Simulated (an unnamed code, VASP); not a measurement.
# What r²SCAN cost for NaScTe2

The system is a crystal of composition NaScTe2. A relaxation of cell and atoms at the r²SCAN+rVV10 level (8 atoms, 6×6×2 k mesh) finished in 2.8 h in VASP, with 1 MPI rank on an Intel Xeon (Emerald Rapids).

Starting cell: 8 atoms, space group P4/nmm, edges of 4.238, 4.238 and 12.466 Å, angles of 90°, 27.98 Å³ per atom. Relaxation of cell and atoms, computed with VASP 6.6.1. Settings: plane waves to 600 eV with PAW (Na_pv, Sc_sv, Te); a 6×6×2 k mesh; no spin polarisation. r²SCAN+rVV10 took 2.8 h with 1 MPI rank on an Intel Xeon (Emerald Rapids). Result: relaxed volume 28.62 Å³/atom, gap 0.04 eV.

The time of r²SCAN+rVV10 includes a first step with PBE, which took 2.2 min.

Starting cell: 8 atoms, space group P4/nmm, edges of 4.500, 4.500 and 12.729 Å, angles of 90°, 32.23 Å³ per atom. Relaxation of cell and atoms, run with the unnamed code. Settings: plane waves to 420 eV with PAW; a 6×6×2 k mesh; no spin polarisation. PBEsol result: relaxed volume 27.98 Å³/atom, no gap.

Each step of the r²SCAN+rVV10 run was launched with `mpirun -np 1 vasp_std > vasp.out`.

Each time is the wall time of a single run on a shared host, where other jobs can slow it. Gaps are read on the k mesh, which can miss the band edges. The results hold for the settings shown, and need not be converged.
